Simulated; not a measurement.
# C4H5BN2O at 3 levels of theory: results, times and hardware

C4H5BN2O (SMILES Bc1cnn(C=O)c1) has 13 atoms, and is taken here as neutral and with spin multiplicity 1. A run at the CCSD(T)/def2-SVP level (137 basis functions) took 39 s, on 2 threads of an Intel Xeon at 2.7 GHz.

Neighbour distances include: C–O 1.19 Å, N–N 1.35 Å, C–N 1.31 to 1.40 Å, C–C 1.39 to 1.44 Å. Single points, run with an electronic-structure code. Each one ran with 2 threads of an Intel Xeon at 2.7 GHz.
- MP2 (def2-TZVPP, 318 functions; 8 frozen orbitals): 15 s; energy −364.27635 hartree, correlation energy −1.34221 hartree
- CCSD(T) (def2-SVP, 137 functions; 8 frozen orbitals): 39 s; energy −363.70067 hartree, correlation energy −1.17925 hartree

No cost ratio is given, since the runs differ in settings.

Another geometry was used too. Neighbour distances include: C–O 1.19 Å, N–N 1.35 Å, C–N 1.30 to 1.38 Å, C–C 1.38 to 1.44 Å. Single point, run with an electronic-structure code. Settings: def2-SVP (137 functions); no search from other starts. r²SCAN-D4 took 3.6 s on 2 threads of an Intel Xeon at 2.7 GHz. Result: energy −364.49402 hartree, HOMO–LUMO gap 4.11 eV.

The CCSD(T)/def2-SVP run was launched with `dft run input.yaml --threads 2 --pin off --max-ram 5220MiB --events-out events.jsonl --progress --plain --runs-dir runs`.

Times are wall-clock times, each measured once on a host shared with other jobs, which makes it rough. The program was a development build of December 2026, and later builds may differ in speed. Unless noted, its times include a search for a lower state from other starts. Results belong to these settings; their convergence is not shown here.
